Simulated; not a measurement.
Timings for C2H8B2O: HF and ωB97X-V

C2H8B2O has 13 atoms, and is taken here with a charge of +1 and with spin multiplicity 2. A run at the ωB97X-V/cc-pVTZ level (262 basis functions) finished in 5.4 min, on 4 threads of an Arm Neoverse V1.

Neighbour distances include: B–O 1.36 Å, B–C 1.54 to 1.60 Å, O–H 0.96 Å, C–H 1.09 to 1.10 Å. Single points with forces, run with an electronic-structure code. Hardware for each run: 4 threads of an Arm Neoverse V1.

Method   Basis                       Energy (hartree)  Wall time  Notes
HF       def2-TZVPD (260 functions)  −204.38039        1.7 s      restricted open-shell; no search from other starts; density fitting
ωB97X-V  cc-pVTZ (262 functions)     −205.62236        5.4 min    unrestricted

No ratio is drawn from the two times, since the runs differ in settings.

The ωB97X-V/cc-pVTZ run was launched with:
    dft run in.yaml --threads 4 --pin off --events-out ev --progress --plain --max-ram 10444MiB

Times are wall-clock times, each measured once on a host shared with other jobs, which makes it rough. The program was a development build of December 2026, and later builds may differ in speed. Unless noted, its times include a search for a lower state from other starts. Results belong to these settings; their convergence is not shown here.
